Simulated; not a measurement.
# C2H5BrFGa: results and run times by method

C2H5BrFGa (SMILES [CH3][Ga]([Br])[CH2]F) has 10 atoms, and is taken here as neutral and with spin multiplicity 1. A run at the CCSD(T)/def2-SVP level (131 basis functions) took 31 s, on 2 threads of an Intel Xeon Platinum 8259CL (Cascade Lake). Every run below took under a minute.

Neighbour distances: Ga–Br 2.32 Å, Ga–C 1.95 to 1.98 Å, C–F 1.39 Å, C–H 1.10 to 1.11 Å. Single points, run with an electronic-structure code. Each run used 2 threads of an Intel Xeon Platinum 8259CL (Cascade Lake).
- MP2 (def2-TZVPP, 259 functions; 21 frozen orbitals): 10 s; energy −4674.97669 hartree, correlation energy −1.09588 hartree
- CCSD(T) (def2-SVP, 131 functions; 21 frozen orbitals): 31 s; energy −4674.05737 hartree, correlation energy −0.95528 hartree

No cost ratio is given, since the runs differ in settings.

Another geometry was used too. Neighbour distances: Ga–Br 2.31 Å, Ga–C 2.03 to 2.06 Å, C–F 1.41 Å, C–H 1.09 to 1.10 Å. Single point, run with an electronic-structure code. Settings: def2-SVP (131 functions); no search from other starts. r²SCAN-D4 took 2.2 s on 2 threads of an Intel Xeon Platinum 8259CL (Cascade Lake). Result: energy −4677.31520 hartree, HOMO–LUMO gap 4.66 eV.

The CCSD(T)/def2-SVP run was launched with `dft run input.yaml --threads 2 --pin off --max-ram 5220MiB --events-out events.jsonl --progress --plain --runs-dir runs`.

Times are wall-clock times, each measured once on a host shared with other jobs, which makes it rough. The times of the program are those of a development build of December 2026. Unless noted, its times include a search for a lower state from other starts. The results hold for the settings shown, and need not be converged.
